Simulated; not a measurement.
# BSiNH at 11 levels of theory: results, times and hardware

BSiNH has 4 atoms, and is taken here as neutral and with spin multiplicity 4, which need not be its ground state. A run at the CCSD(T)/def2-QZVPP level (214 basis functions) needed 3.9 min, on 4 threads of an Arm Neoverse V2. Every run below took under five minutes.

Neighbour distances: Si–N 1.67 Å, B–Si 1.92 Å, Si–H 1.49 Å. Single points, computed with an electronic-structure code.

| Method | Basis | Energy (hartree) | Correlation energy (hartree) | Dipole (D) | Wall time | Hardware | Notes |
| --- | --- | --- | --- | --- | --- | --- | --- |
| PBE | cc-pVDZ (51 functions) | −369.16803 | – | – | 7.0 s | 1 thread, Arm Neoverse V2 | unrestricted |
| r²SCAN | cc-pVDZ (51 functions) | −369.35619 | – | 2.66 | 11 s | 1 thread, Arm Neoverse V2 | unrestricted; also forces |
| HF | cc-pVDZ (51 functions) | −368.44214 | – | – | 1.8 s | 1 thread, Arm Neoverse V2 | unrestricted |
| B3LYP | cc-pVDZ (51 functions) | −369.44004 | – | – | 2.1 s | 1 thread, Arm Neoverse V2 | unrestricted |
| CAM-B3LYP | cc-pVDZ (51 functions) | −369.37212 | – | – | 3.0 s | 1 thread, Arm Neoverse V2 | unrestricted |
| ωB97X-V | cc-pVDZ (51 functions) | −369.33622 | – | – | 9.5 s | 1 thread, Arm Neoverse V2 | unrestricted |
| B2PLYP | cc-pVDZ (51 functions) | −369.20834 | – | – | 6.0 s | 1 thread, Arm Neoverse V2 | 7 frozen orbitals; unrestricted |
| MP2 | cc-pVDZ (51 functions) | −368.67740 | −0.26258 | – | 3.2 s | 1 thread, Arm Neoverse V2 | 7 frozen orbitals; restricted open-shell |
| RPA@PBE | cc-pVDZ (51 functions) | −368.87962 | −0.49467 | – | 10 s | 1 thread, Arm Neoverse V2 | 7 frozen orbitals; unrestricted |
| CCSD(T) | def2-TZVPP (118 functions) | −368.83270 | −0.35465 | – | 14 s | 1 × NVIDIA H100 + 2 threads, AMD EPYC 7R13 (Zen 3) | 7 frozen orbitals; unrestricted |
| CCSD(T) | def2-QZVPP (214 functions) | −368.86588 | −0.37591 | – | 3.9 min | 4 threads, Arm Neoverse V2 | 7 frozen orbitals; unrestricted |
| CCSDT(Q) | cc-pVDZ (51 functions) | −368.73609 | −0.29395 | – | 87 s | 1 thread, Arm Neoverse V2 | 7 frozen orbitals; unrestricted |

No ratio to PBE/cc-pVDZ is drawn for the higher levels, because of different hardware or settings or searches for a lower state. ⟨S²⟩ of the unrestricted determinant reaches 4.13, against 3.75 for a pure spin state. The T1 diagnostic reaches 0.066, so coupled cluster is less dependable here than usual.

The CCSD(T)/def2-QZVPP run was launched with `dft run in.yaml --threads 4 --pin off --events-out ev --progress --plain --max-ram 9574MiB`.

Times are wall-clock times, each measured once on a host shared with other jobs, which makes it rough. Other jobs may have used the GPU too. The times of the program are those of a development build of December 2026. Unless noted, its times include a search for a lower state from other starts. Results belong to these settings; their convergence is not shown here.
